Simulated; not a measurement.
# Timings for GaAlBSiH4: HF and r²SCAN

GaAlBSiH4 has 8 atoms, and is taken here with a charge of +1 and with spin multiplicity 1. A run at the r²SCAN-D4/def2-SVP level (102 basis functions) needed 2.0 s, on 2 threads of an Intel Xeon Platinum 8259CL (Cascade Lake).

Neighbour distances include: Ga–Al 2.76 Å, Al–Si 2.50 Å, B–Si 1.95 Å, Si–H 1.50 Å. No bond of normal length joins GaAlBSiH3 and H, which come within 1.97 Å. Single points, computed with an electronic-structure code. Each one ran with 2 threads of an Intel Xeon Platinum 8259CL (Cascade Lake).
- r²SCAN-D4 (def2-SVP, 102 functions; no search from other starts): 2.0 s; energy −2483.14387 hartree, HOMO–LUMO gap 1.64 eV
- HF (STO-3G, 45 functions): 1.3 s; energy −2451.83587 hartree

No ratio is drawn from the two times, since the runs differ in settings.

The r²SCAN-D4/def2-SVP run was launched with `dft run input.yaml --threads 2 --pin off --max-ram 4350MiB --events-out events.jsonl --progress --plain --runs-dir runs`.

Times are wall-clock times, each measured once on a host shared with other jobs, which makes it rough. The program was a development build of December 2026, and later builds may differ in speed. Unless noted, its times include a search for a lower state from other starts. The results hold for the settings shown, and need not be converged.
